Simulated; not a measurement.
# The cost of calculations on AgPBrF3

AgPBrF3 has 6 atoms, and is taken here as neutral and with spin multiplicity 1. A run at the CCSD(T)/def2-SVP level (123 basis functions) needed 62 s, on 2 threads of an Arm Neoverse V1. Every run below took under five minutes.

Neighbour distances: Ag–Br 2.41 Å, Ag–F 2.38 Å, P–F 1.59 to 1.64 Å. Single points, run with an electronic-structure code. Settings: core potential. Each one ran with 2 threads of an Arm Neoverse V1.

| Method | Basis | Energy (hartree) | Correlation energy (hartree) | Wall time | Notes |
| --- | --- | --- | --- | --- | --- |
| MP2 | def2-TZVPP (239 functions) | −3359.73796 | −1.83446 | 11 s | 17 frozen orbitals |
| CCSD(T) | def2-SVP (123 functions) | −3358.29048 | −1.26149 | 62 s | 17 frozen orbitals |

No cost ratio is given, since the runs differ in settings.

Another geometry was used too. Neighbour distances: Ag–Br 2.35 Å, Ag–F 2.51 Å, P–F 1.59 to 1.62 Å. Single point, run with an electronic-structure code. Settings: def2-SVP (123 functions); no search from other starts; core potential. r²SCAN-D4 took 3.3 s on 2 threads of an Arm Neoverse V1. Result: energy −3361.36151 hartree, HOMO–LUMO gap 3.04 eV.

The CCSD(T)/def2-SVP run was launched with `dft run input.yaml --threads 2 --pin off --max-ram 5220MiB --events-out events.jsonl --progress --plain --runs-dir runs`.

Each time is the wall time of a single run on a shared host, where other jobs can slow it. The times of the program are those of a development build of December 2026. Unless noted, its times include a search for a lower state from other starts. Results belong to these settings; their convergence is not shown here.
